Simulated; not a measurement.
What PBE and CCSD(T) cost for C3H12B2

C3H12B2 has 17 atoms, and is taken here as neutral and with spin multiplicity 1. A run at the CCSD(T)/def2-TZVP level (227 basis functions) needed 2.1 min, on 4 threads of an Arm Neoverse V1, building on an earlier run. Every run below took under five minutes.

Neighbour distances: B–C 1.58 to 1.59 Å, B–B 1.82 Å, C–H 1.10 Å, B–H 1.21 to 1.35 Å. Single points, run with an electronic-structure code. Settings: no search from other starts. Hardware for each run: 4 threads of an Arm Neoverse V1.

Method     Basis                      Energy (hartree)  Correlation energy (hartree)  HOMO–LUMO gap (eV)  Wall time  Notes
PBE-D4     def2-TZVP (227 functions)  −171.05171        –                             6.23                2.4 s      started from an earlier run
r²SCAN-D4  def2-TZVP (227 functions)  −171.20171        –                             6.88                4.5 s      started from an earlier run
HF         6-31G (69 functions)       −169.87452        –                             16.14               0.35 s
HSE06-D4   def2-TZVP (227 functions)  −171.08319        –                             7.83                3.0 s      started from an earlier run
LC-ωPBE    def2-TZVP (227 functions)  −171.20873        –                             13.71               2.7 s      started from an earlier run
ωB97M-V    def2-TZVP (227 functions)  −171.19006        –                             12.66               9.0 s      started from an earlier run
RPA@PBE    def2-TZVP (227 functions)  −171.29796        −1.32933                      –                   6.0 s      5 frozen orbitals; started from an earlier run
CCSD(T)    def2-TZVP (227 functions)  −170.87441        −0.85975                      –                   2.1 min    5 frozen orbitals; started from an earlier run

No ratio to PBE-D4/def2-TZVP is drawn for the higher levels, because of a start from an earlier run.

The CCSD(T)/def2-TZVP run was launched with:
    dft run in.yaml --threads 4 --pin off --events-out ev --progress --plain --max-ram 4787MiB

Times are wall-clock times, each measured once on a shared host, where other jobs can slow it. The program was a development build of December 2026, and later builds may differ in speed. Results belong to these settings; their convergence is not shown here.
